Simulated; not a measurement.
# Pt2Ni4: results and run times by method

Pt2Ni4 has 6 atoms, and is taken here as neutral and with spin multiplicity 1. A run at the RPA@PBE/def2-TZVP level (260 basis functions) took 5.1 min, on 4 threads of an Arm Neoverse V1, building on an earlier run.

Neighbour distances: Pt–Pt 2.66 Å, Pt–Ni 2.31 to 2.42 Å, Ni–Ni 2.16 to 2.25 Å. Single points, computed with an electronic-structure code. Settings: def2-TZVP (260 functions); no search from other starts; core potential; started from an earlier run. Hardware for each run: 4 threads of an Arm Neoverse V1.

| Method | Energy (hartree) | Correlation energy (hartree) | HOMO–LUMO gap (eV) | Dipole (D) | Wall time | Notes |
| --- | --- | --- | --- | --- | --- | --- |
| PBE-D4 | −6271.32958 | – | 0.08 | 2.04 | 13 s | also forces |
| r²SCAN-D4 | −6272.14162 | – | 0.24 | – | 30 s |  |
| HF | −6263.69768 | – | 5.58 | – | 61 s |  |
| BHLYP-D4 | −6271.28593 | – | 3.76 | – | 74 s |  |
| CAM-B3LYP-D4 | −6272.20211 | – | 4.22 | – | 41 s |  |
| PBE0-D4 | −6270.99935 | – | 2.22 | – | 31 s |  |
| RPA@PBE | −6268.24724 | −5.22342 | – | – | 5.1 min | 20 frozen orbitals |

No ratio to PBE-D4 is drawn for the higher levels, since the runs differ in settings.

The RPA@PBE run was launched with `dft run in.yaml --threads 4 --pin off --events-out ev --progress --plain --max-ram 4787MiB`.

Times are wall-clock times, each measured once on a shared host, where other jobs can slow it. The times of the program are those of a development build of December 2026. Results belong to these settings; their convergence is not shown here.
